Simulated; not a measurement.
# AlBiO3: results and run times by method

The system is a crystal of composition AlBiO3. A run at the HSE06 level (5 atoms, 4×4×4 k mesh) needed 9.1 s, on 4 threads of an Arm Neoverse V1. Every run below took under ten seconds.

Cell: 5 atoms, space group Pm-3m, edges of 3.757 Å, angles of 90°, 10.61 Å³ per atom. Single points with forces and stress, computed with an electronic-structure code. Settings: no spin polarisation.
- PBE (plane waves to 420 eV with PAW; 8×8×8 mesh; also bands on a path): 1.9 s on 2 threads of an Arm Neoverse V1; gap 1.63 eV, pressure 5.8 GPa
- r²SCAN (plane waves to 500 eV with PAW; 6×6×6 mesh; also fields on a grid): 1.8 s on 4 threads of an Arm Neoverse V1; gap 2.10 eV, pressure 0.0 GPa
- HSE06 (plane waves to 420 eV with PAW; 4×4×4 mesh): 9.1 s on 4 threads of an Arm Neoverse V1; gap 2.81 eV, pressure −1.9 GPa

No ratio to PBE is drawn for r²SCAN or HSE06, since the runs differ in hardware and settings.

The HSE06 run was launched with `dft run input.yaml --threads 4 --pin off --max-ram 4608MiB --backend cpu --events-out ev --progress --plain --runs-dir out`.

Times are wall-clock times, each measured once on a host shared with other jobs, which makes it rough. The times of the program are those of a development build of December 2026. Gaps are read on the k mesh, which can miss the band edges. Results belong to these settings; their convergence is not shown here.
